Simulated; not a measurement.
# ZnSiH12O6F6 at 2 levels of theory: results, times and hardware

The system is a periodic cell of composition ZnSiH12O6F6. A run at the r²SCAN level (26 atoms, 4×4×4 k mesh) finished in 65 s, on 1 thread of an Arm Neoverse V1.

Cell: 26 atoms, space group R-3, edges of 6.422 Å, angles of 96.2°, 9.99 Å³ per atom. Single points with forces, stress, populations and field gradients, computed with an electronic-structure code. Settings: a 4×4×4 k mesh; no spin polarisation. Each run used 1 thread of an Arm Neoverse V1.

| Method | Basis | Gap (eV) | Pressure (GPa) | Largest force (eV/Å) | Wall time |
| --- | --- | --- | --- | --- | --- |
| PBE | PAW, 420 eV | 5.13 | 0.0 | 0.119 | 36 s |
| r²SCAN | PAW, 500 eV | 5.77 | −3.6 | 0.585 | 65 s |

No ratio is drawn from the two times, since the runs differ in settings.

The r²SCAN run was launched with `dft run input.yaml --threads 1 --pin off --max-ram 2560MiB --backend cpu --events-out ev --progress --plain --runs-dir out`.

Each time is the wall time of a single run on a shared host, where other jobs can slow it. The times of the program are those of a development build of December 2026. Gaps are read on the k mesh, which can miss the band edges. The results hold for the settings shown, and need not be converged.
